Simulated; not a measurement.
# Timings for C3H4F2Se: r²SCAN, CCSD(T) and more

C3H4F2Se (SMILES FC1CC(F)[Se]1) has 10 atoms, and is taken here as neutral and with spin multiplicity 1. A run at the CCSD(T)/def2-SVP level (122 basis functions) needed 34 s, on 2 threads of an Arm Neoverse V2. Every run below took under a minute.

Neighbour distances: C–Se 2.00 Å, C–F 1.36 Å, C–C 1.53 Å, C–H 1.10 Å. Single points, run with an electronic-structure code. Each one ran with 2 threads of an Arm Neoverse V2.
- MP2 (def2-TZVPP, 259 functions; 14 frozen orbitals): 9.9 s; energy −2716.00876 hartree, correlation energy −1.26439 hartree
- CCSD(T) (def2-SVP, 122 functions; 14 frozen orbitals): 34 s; energy −2715.13044 hartree, correlation energy −1.06970 hartree

No ratio is drawn from the two times, since the runs differ in settings.

Another geometry was used too. Neighbour distances: C–Se 2.00 Å, C–F 1.35 Å, C–C 1.53 Å, C–H 1.09 Å. Single point, run with an electronic-structure code. Settings: def2-SVP (122 functions); no search from other starts. r²SCAN-D4 took 2.4 s on 2 threads of an Arm Neoverse V2. Result: energy −2717.23777 hartree.

The CCSD(T)/def2-SVP run was launched with `dft run input.yaml --threads 2 --pin off --max-ram 4350MiB --events-out events.jsonl --progress --plain --runs-dir runs`.

Times are wall-clock times, each measured once on a host shared with other jobs, which makes it rough. The times of the program are those of a development build of December 2026. Unless noted, its times include a search for a lower state from other starts. The results hold for the settings shown, and need not be converged.
